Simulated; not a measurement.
C3H4O at 7 levels of theory: results, times and hardware

C3H4O has 8 atoms, and is taken here with a charge of +1 and with spin multiplicity 2. A run at the MP2/def2-QZVPP level (348 basis functions) took 34 s, on 2 threads of an Arm Neoverse V1. Every run below took under a minute.

Neighbour distances: C–O 1.35 to 1.46 Å, C–C 1.31 to 1.43 Å, C–H 1.08 to 1.09 Å. Single points, computed with an electronic-structure code. Settings: unrestricted. Each one ran with 2 threads of an Arm Neoverse V1.

Method     Basis                       Energy (hartree)  Correlation energy (hartree)  Wall time  Notes
PBE-D4     def2-TZVPP (180 functions)  −191.37421        –                             2.9 s
r²SCAN-D4  def2-TZVPP (180 functions)  −191.49487        –                             6.5 s
B3LYP-D4   def2-TZVPP (180 functions)  −191.60642        –                             3.6 s
PBE0-D4    def2-TZVPP (180 functions)  −191.37871        –                             3.8 s
ωB97M-V    def2-TZVPP (180 functions)  −191.52089        –                             12 s
B2PLYP     def2-TZVPP (180 functions)  −191.44186        –                             6.5 s      4 frozen orbitals
MP2        def2-TZVPP (180 functions)  −191.14708        −0.66888                      5.0 s      4 frozen orbitals
MP2        def2-QZVPP (348 functions)  −191.20176        −0.71513                      34 s       4 frozen orbitals

No ratio to PBE-D4/def2-TZVPP is drawn for the higher levels, because of different settings or searches for a lower state.

The MP2/def2-QZVPP run was launched with:
    dft run in.yaml --threads 2 --pin off --events-out ev --progress --plain --max-ram 4352MiB

Times are wall-clock times, each measured once on a host shared with other jobs, which makes it rough. The program was a development build of December 2026, and later builds may differ in speed. Unless noted, its times include a search for a lower state from other starts. The results hold for the settings shown, and need not be converged.
